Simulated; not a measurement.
# C3H8AlNO: results and run times by method

C3H8AlNO (SMILES C#[C][AlH-]([NH3+])[O]C) has 14 atoms, and is taken here as neutral and with spin multiplicity 1. A run at the CCSD(T)/def2-SVP level (128 basis functions) finished in 19 s, on 2 threads of an Intel Xeon Platinum 8259CL (Cascade Lake).

Neighbour distances include: Al–O 1.74 Å, Al–N 2.03 Å, Al–C 1.95 Å, C–O 1.38 Å. Single points, computed with an electronic-structure code. Hardware for each run: 2 threads of an Intel Xeon Platinum 8259CL (Cascade Lake).
- MP2 (def2-TZVPP, 309 functions; 10 frozen orbitals): 11 s; energy −490.66186 hartree, correlation energy −1.02463 hartree
- CCSD(T) (def2-SVP, 128 functions; 10 frozen orbitals): 19 s; energy −490.16823 hartree, correlation energy −0.90685 hartree

No cost ratio is given, since the runs differ in settings.

Another geometry was used too. Neighbour distances include: Al–O 1.66 Å, Al–N 2.08 Å, Al–C 1.97 Å, C–O 1.39 Å. Single point, run with an electronic-structure code. Settings: def2-SVP (128 functions); no search from other starts. r²SCAN-D4 took 2.5 s on 2 threads of an Intel Xeon Platinum 8259CL (Cascade Lake). Result: energy −491.11565 hartree.

The CCSD(T)/def2-SVP run was launched with `dft run input.yaml --threads 2 --pin off --max-ram 4350MiB --events-out events.jsonl --progress --plain --runs-dir runs`.

Each time is the wall time of a single run on a shared host, where other jobs can slow it. The program was a development build of December 2026, and later builds may differ in speed. Unless noted, its times include a search for a lower state from other starts. The results hold for the settings shown, and need not be converged.
